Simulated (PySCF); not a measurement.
# C18H33OP at 2 levels of theory: results, times and hardware

C18H33OP (SMILES O=P(C1CCCCC1)(C1CCCCC1)C1CCCCC1) has 53 atoms, and is taken here as neutral and with spin multiplicity 1. An NMR calculation at the PBE0/pcSseg-2 level (1189 basis functions) finished in 3.0 min in PySCF, on 4 threads of an Arm Neoverse V1.

Neighbour distances: P–O 1.51 Å, C–P 1.84 Å, C–C 1.52 to 1.53 Å, C–H 1.10 to 1.11 Å. NMR calculations, computed with PySCF 2.14.0 (with in-house routines). Settings: pcSseg-2 (1189 functions); density fitting. Each one ran with 4 threads of an Arm Neoverse V1.

| Method | Mean C shielding (ppm) | Mean H shielding (ppm) | HOMO–LUMO gap (eV) | Wall time |
| --- | --- | --- | --- | --- |
| KT3 | 148.3 | 29.69 | 5.10 | 90 s |
| PBE0 | 152.5 | 29.69 | 7.21 | 3.0 min |

No cost ratio is given, since the runs differ in settings.

Times are wall-clock times, each measured once on a shared host, where other jobs can slow it. The results hold for the settings shown, and need not be converged.
